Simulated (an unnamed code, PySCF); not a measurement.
# CH5GaN2 at 13 levels of theory: results, times and hardware

CH5GaN2 (SMILES N=[C](N)[GaH2]) has 9 atoms, and is taken here as neutral and with spin multiplicity 1. A run at the CCSD(T)/def2-TZVPP level (211 basis functions) needed 45 s in the unnamed code, on 2 threads of an AMD EPYC 9R45 (Zen 5).

Neighbour distances: Ga–C 1.99 Å, C–N 1.28 to 1.37 Å, Ga–H 1.57 Å, N–H 1.00 to 1.02 Å. Single points, run with the unnamed code. Each run used 2 threads of an AMD EPYC 9R45 (Zen 5).

| Method | Basis | Energy (hartree) | Correlation energy (hartree) | HOMO–LUMO gap (eV) | Dipole (D) | Wall time | Notes |
| --- | --- | --- | --- | --- | --- | --- | --- |
| LDA | def2-TZVPP (211 functions) | −2071.20564 | – | 2.50 | – | 0.70 s |  |
| revPBE-D4 | def2-TZVPP (211 functions) | −2075.34101 | – | 2.70 | – | 1.1 s |  |
| B97M-V | def2-TZVPP (211 functions) | −2075.11789 | – | 3.06 | – | 3.7 s |  |
| r²SCAN-D4 | def2-TZVPP (211 functions) | −2075.40860 | – | 3.09 | 2.27 | 2.3 s | also forces |
| BHLYP-D4 | def2-TZVPP (211 functions) | −2075.39108 | – | 6.74 | – | 1.5 s |  |
| HSE06-D4 | def2-TZVPP (211 functions) | −2075.06953 | – | 3.98 | – | 1.6 s |  |
| PBE0-D4 | def2-TZVPP (211 functions) | −2075.07843 | – | 4.75 | – | 1.5 s |  |
| B2PLYP | def2-TZVPP (211 functions) | −2075.01548 | – | – | – | 2.8 s | 12 frozen orbitals |
| MP2 | def2-QZVPP (410 functions) | −2074.09558 | −1.09371 | – | – | 11 s | 12 frozen orbitals |
| RPA@PBE | def2-TZVPP (211 functions) | −2074.17136 | −1.28165 | – | – | 2.9 s | 12 frozen orbitals |
| CCSD(T) | def2-TZVPP (211 functions) | −2073.81438 | −0.86038 | – | – | 45 s | 12 frozen orbitals |

With matching settings and hardware, B2PLYP/def2-TZVPP took about 2.5 times as long as revPBE-D4/def2-TZVPP, RPA@PBE/def2-TZVPP about 2.6 times and CCSD(T)/def2-TZVPP about 40 times. No ratio to revPBE-D4/def2-TZVPP is drawn for r²SCAN-D4/def2-TZVPP or MP2/def2-QZVPP, since the runs differ in settings.

Neighbour distances: Ga–C 1.99 Å, C–N 1.28 to 1.37 Å, Ga–H 1.57 Å, N–H 1.00 to 1.02 Å. Single points with forces, computed with PySCF 2.14.0. Settings: cc-pVDZ (94 functions). Each one ran with 1 thread of an Intel Xeon at 2.7 GHz.

| Method | Energy (hartree) | HOMO–LUMO gap (eV) | Dipole (D) |
| --- | --- | --- | --- |
| r²SCAN | −2075.31359 | 2.97 | 2.06 |
| B3LYP | −2075.46065 | 4.11 | 2.07 |

The CCSD(T)/def2-TZVPP run was launched with `dft run in.yaml --threads 2 --pin off --events-out ev --progress --plain --max-ram 4352MiB`.

Times are wall-clock times, each measured once on a host shared with other jobs, which makes it rough. The times of the unnamed code are those of a development build of December 2026. Unless noted, its times include a search for a lower state from other starts. Results belong to these settings; their convergence is not shown here.
